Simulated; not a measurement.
What PBE and CCSD(T) cost for Be2Cl5

Be2Cl5 has 7 atoms, and is taken here with a charge of −1 and with spin multiplicity 1. A run at the CCSD(T)/def2-SVPD level (159 basis functions) took 32 s, on 4 threads of an Arm Neoverse V2, building on an earlier run. Every run below took under a minute.

Neighbour distances: Be–Cl 1.91 to 2.27 Å. Single points, computed with an electronic-structure code. Settings: no search from other starts. Each run used 4 threads of an Arm Neoverse V2.

Method     Basis                       Energy (hartree)  Correlation energy (hartree)  HOMO–LUMO gap (eV)  Wall time  Notes
PBE-D4     def2-TZVPD (274 functions)  −2330.06132       –                             5.28                4.1 s      started from an earlier run; also forces
revPBE-D4  def2-TZVPD (274 functions)  −2330.64403       –                             5.19                3.7 s      started from an earlier run
B97M-V     def2-TZVPD (274 functions)  −2330.51123       –                             5.79                13 s       started from an earlier run
r²SCAN-D4  def2-TZVPD (274 functions)  −2330.89673       –                             6.18                7.5 s      started from an earlier run
HF         STO-3G (55 functions)       −2302.28062       –                             15.01               0.20 s
B3LYP-D4   def2-TZVPD (274 functions)  −2331.16353       –                             6.62                7.5 s      started from an earlier run
PBE0-D4    def2-TZVPD (274 functions)  −2330.26038       –                             7.11                7.0 s      started from an earlier run
MP2        def2-TZVPD (274 functions)  −2328.42016       −1.09919                      –                   5.0 s      25 frozen orbitals; started from an earlier run
CCSD(T)    def2-SVPD (159 functions)   −2327.42367       −0.88924                      –                   32 s       25 frozen orbitals; started from an earlier run

No ratio to PBE-D4/def2-TZVPD is drawn for the higher levels, since the runs differ in settings.

The CCSD(T)/def2-SVPD run was launched with:
    dft run in.yaml --threads 4 --pin off --events-out ev --progress --plain --max-ram 4787MiB

Times are wall-clock times, each measured once on a shared host, where other jobs can slow it. The program was a development build of December 2026, and later builds may differ in speed. Results belong to these settings; their convergence is not shown here.
